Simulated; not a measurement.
# How long does PBE0 take for C6H3F2?

C6H3F2 (SMILES Fc1[c]cccc1F) has 11 atoms, and is taken here as neutral and with spin multiplicity 2. A run at the PBE0-D4/def2-SVPD level (190 basis functions) finished in 4.5 s, on 8 threads of an AMD EPYC 7R43 (Zen 3). Every run below took under five minutes.

Neighbour distances: C–F 1.33 Å, C–C 1.37 to 1.39 Å, C–H 1.08 Å. Single points, run with an electronic-structure code. Settings: unrestricted. Each run used 8 threads of an AMD EPYC 7R43 (Zen 3).

| Method | Basis | Energy (hartree) | Wall time | Notes |
| --- | --- | --- | --- | --- |
| LDA | def2-TZVPPD | −426.83607 | 4.9 s |  |
| PBE-D4 | def2-TZVPPD | −429.73775 | 8.3 s |  |
| r²SCAN-D4 | def2-TZVPPD | −429.99820 | 12 s |  |
| B3LYP-D4 | def2-TZVPPD | −430.22204 | 13 s |  |
| PBE0-D4 | def2-SVPD (190 functions) | −429.28156 | 4.5 s |  |
| ωB97M-V | def2-TZVPPD | −430.07122 | 61 s |  |
| B2PLYP | def2-TZVPPD | −429.89682 | 31 s | 8 frozen orbitals |

No ratio to PBE-D4/def2-TZVPPD is drawn for the higher levels, because of different settings or searches for a lower state.

The PBE0-D4/def2-SVPD run was launched with `dft run input.yaml --threads 8 --pin off --max-ram 22528MiB --backend cpu --events-out ev --progress --plain --runs-dir out`.

Each time is the wall time of a single run on a shared host, where other jobs can slow it. The times of the program are those of a development build of December 2026. Unless noted, its times include a search for a lower state from other starts. The results hold for the settings shown, and need not be converged.
